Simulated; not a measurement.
# The cost of calculations on CH4AlNa

CH4AlNa has 7 atoms, and is taken here as neutral and with spin multiplicity 1. A run at the CCSD(T)/def2-TZVPP level (161 basis functions) finished in 21 s, on 2 threads of an Intel Xeon Platinum 8488C (Sapphire Rapids). Every run below took under a minute.

Neighbour distances include: Na–Al 3.26 Å, Al–C 1.77 Å, Na–C 2.30 Å, Al–H 1.59 Å. No bond of normal length joins CH2AlNa and H2, which come within 2.62 Å. Single points, run with an electronic-structure code. Settings: def2-TZVPP (161 functions). Each one ran with 2 threads of an Intel Xeon Platinum 8488C (Sapphire Rapids).
- PBE-D4: 1.4 s; energy −444.81497 hartree
- r²SCAN-D4: 2.5 s; energy −445.03702 hartree
- B3LYP-D4: 2.2 s; energy −445.17242 hartree
- PBE0-D4: 1.8 s; energy −444.84863 hartree, HOMO–LUMO gap 3.20 eV
- ωB97M-V: 5.5 s; energy −445.05118 hartree
- CCSD(T) (7 frozen orbitals): 21 s; energy −444.34557 hartree, correlation energy −0.51757 hartree

At the same numerical settings on the same kind of machine, r²SCAN-D4 took about 1.8 times as long as PBE-D4, ωB97M-V about 3.9 times and CCSD(T) about 15 times.

The CCSD(T) run was launched with `dft run in.yaml --threads 2 --pin off --events-out ev --progress --plain --max-ram 4352MiB`.

Times are wall-clock times, each measured once on a shared host, where other jobs can slow it. The times of the program are those of a development build of December 2026. Unless noted, its times include a search for a lower state from other starts. The results hold for the settings shown, and need not be converged.
